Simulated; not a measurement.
How long does CCSD(T) take for MgAlSiNH2?

MgAlSiNH2 (SMILES N#[Si][Mg][AlH2]) has 6 atoms, and is taken here as neutral and with spin multiplicity 1. A run at the CCSD(T)/def2-TZVPP level (175 basis functions) took 87 s, on 2 threads of an AMD EPYC 7R43 (Zen 3). Every run below took under five minutes.

Neighbour distances: Mg–Si 2.59 Å, Mg–Al 2.72 Å, Si–N 1.57 Å, Al–H 1.59 Å. Single points, run with an electronic-structure code. Settings: def2-TZVPP (175 functions). Hardware for each run: 2 threads of an AMD EPYC 7R43 (Zen 3).

Method     Energy (hartree)  Correlation energy (hartree)  HOMO–LUMO gap (eV)  Wall time  Notes
PBE-D4     −787.42098        –                             –                   4.3 s
r²SCAN-D4  −787.76824        –                             –                   6.0 s
B3LYP-D4   −787.95405        –                             –                   4.6 s
PBE0-D4    −787.47202        –                             3.65                3.9 s
ωB97M-V    −787.80638        –                             –                   11 s
CCSD(T)    −786.64102        −0.66071                      –                   87 s       12 frozen orbitals

On like hardware and at like settings, r²SCAN-D4 took about 1.4 times as long as PBE-D4, ωB97M-V about 2.6 times and CCSD(T) about 20 times.

The CCSD(T) run was launched with:
    dft run in.yaml --threads 2 --pin off --events-out ev --progress --plain --max-ram 4352MiB

Each time is the wall time of a single run on a shared host, where other jobs can slow it. The times of the program are those of a development build of December 2026. Unless noted, its times include a search for a lower state from other starts. The results hold for the settings shown, and need not be converged.
